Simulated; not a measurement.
# ZrHgS3: results and run times by method

The system is a crystal of composition ZrHgS3. A relaxation of cell and atoms at the r²SCAN+rVV10 level (5 atoms, 8×8×8 k mesh) took 8.7 min, on 2 threads of an Intel Xeon at 2.5 GHz (Skylake/Cascade Lake). Every run below took under ten minutes.

Starting cell: 5 atoms, space group R3m, edges of 9.485 Å, angles of 23.4°, 23.70 Å³ per atom. Relaxation of cell and atoms, computed with an electronic-structure code. Settings: plane waves to 500 eV with PAW; an 8×8×8 k mesh; no spin polarisation. r²SCAN+rVV10 took 8.7 min on 2 threads of an Intel Xeon at 2.5 GHz (Skylake/Cascade Lake). Result: relaxed volume 23.95 Å³/atom, no gap.

Starting cell: 5 atoms, space group R3m, edges of 10.109 Å, angles of 23°, 27.71 Å³ per atom. Relaxation of cell and atoms, run with an electronic-structure code. Settings: plane waves to 420 eV with PAW; a 6×6×6 k mesh; no spin polarisation. PBEsol took 2.0 min on 2 threads of an Intel Xeon at 2.5 GHz (Skylake/Cascade Lake). Result: relaxed volume 23.70 Å³/atom, no gap.

The r²SCAN+rVV10 run was launched with `dft run input.yaml --threads 2 --pin off --max-ram 2211MiB --backend cpu --events-out ev --progress --plain --runs-dir out`.

Each time is the wall time of a single run on a host shared with other jobs, which makes it rough. The times of the program are those of a development build of December 2026. Results belong to these settings; their convergence is not shown here.
